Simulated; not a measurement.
# How long does HSE06 take for LiMg26O27?

The system is a supercell of composition LiMg26O27 with a charge of −1 per cell. A run at the HSE06 level (54 atoms, 1×1×1 shifted k mesh) took 11 s, on one NVIDIA H100 GPU and 4 threads of an AMD EPYC 7R13 (Zen 3), building on an earlier run. Every run below took under a minute.

Cell: 54 atoms, edges of 9.025 Å, angles of 60°, 9.63 Å³ per atom. Single points with forces, run with an electronic-structure code. Settings: no spin polarisation. Hardware for each run: one NVIDIA H100 GPU and 4 threads of an AMD EPYC 7R13 (Zen 3).

| Method | Basis | k mesh | Gap (eV) | Largest force (eV/Å) | Wall time | Notes |
| --- | --- | --- | --- | --- | --- | --- |
| PBE | PAW (an earlier set), 420 eV | 2×2×2 shifted | 4.96 | 0.023 | 3.7 s | started from an earlier run; also populations and analysis of states |
| r²SCAN | PAW (an earlier set), 500 eV | 2×2×2 shifted | 5.83 | 0.059 | 3.5 s |  |
| HSE06 | PAW (an earlier set), 420 eV | 1×1×1 shifted | 6.71 | 0.096 | 11 s | started from an earlier run; also populations and analysis of states |

No ratio to PBE is drawn for r²SCAN or HSE06, since the runs differ in settings.

Each time is the wall time of a single run on a shared host, where other jobs can slow it. Other jobs may have used the GPU too. The program was a development build of December 2026, and later builds may differ in speed. Gaps lie between the cell's highest filled and lowest empty level on the k mesh. The 1×1×1 mesh is coarse, and a denser one would cost more. The results hold for the settings shown, and need not be converged.
